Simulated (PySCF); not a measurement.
# What PBE and CCSD(T) cost for SnNH3F4

SnNH3F4 has 9 atoms, and is taken here as neutral and with spin multiplicity 1. A run at the CCSD(T)/def2-SVP level (111 basis functions) finished in 1.7 min in PySCF, on 2 threads of an Intel Xeon 6975P-C (Granite Rapids). Every run below took under five minutes.

Neighbour distances: Sn–F 1.89 to 1.91 Å, Sn–N 2.26 Å, N–H 1.01 Å. Single points, run with PySCF 2.14.0. Settings: density fitting; core potential. Hardware for each run: 2 threads of an Intel Xeon 6975P-C (Granite Rapids).

| Method | Basis | Energy (hartree) | Correlation energy (hartree) | HOMO–LUMO gap (eV) | Dipole (D) | Wall time | Notes |
| --- | --- | --- | --- | --- | --- | --- | --- |
| PBE-D4 | def2-TZVPP (247 functions) | −670.15979 | – | 5.74 | 6.58 | 19 s |  |
| SVWN5 | def2-TZVPP (247 functions) | −667.29056 | – | 5.64 | 6.70 | 13 s |  |
| r²SCAN-D4 | def2-TZVPP (247 functions) | −670.49576 | – | 6.53 | 6.71 | 26 s |  |
| B3LYP-D4 | def2-TZVPP (247 functions) | −670.68214 | – | 8.05 | 6.71 | 12 s |  |
| PBE0-D4 | def2-TZVPP (247 functions) | −670.16330 | – | 8.71 | 6.74 | 12 s |  |
| ωB97M-V | def2-TZVPP (247 functions) | −670.43668 | – | 13.13 | 6.71 | 67 s |  |
| PBE-QIDH | def2-TZVPP (247 functions) | −669.91486 | – | – | – | 15 s | 9 frozen orbitals |
| MP2 | def2-TZVPP (247 functions) | −669.21873 | −1.55378 | – | – | 4.5 s | 9 frozen orbitals |
| CCSD(T) | def2-SVP (111 functions) | −668.14106 | −1.08410 | – | – | 1.7 min | 9 frozen orbitals |

With matching settings and hardware, ωB97M-V/def2-TZVPP took about 3.5 times as long as PBE-D4/def2-TZVPP, PBE-QIDH/def2-TZVPP about 0.79 times and MP2/def2-TZVPP about 0.24 times. A ratio under one can come from fewer iterations or a quieter host. No ratio to PBE-D4/def2-TZVPP is drawn for CCSD(T)/def2-SVP, since the runs differ in settings.

The CCSD(T)/def2-SVP run was launched with `python input.py`.

Times are wall-clock times, each measured once on a host shared with other jobs, which makes it rough. Results belong to these settings; their convergence is not shown here.
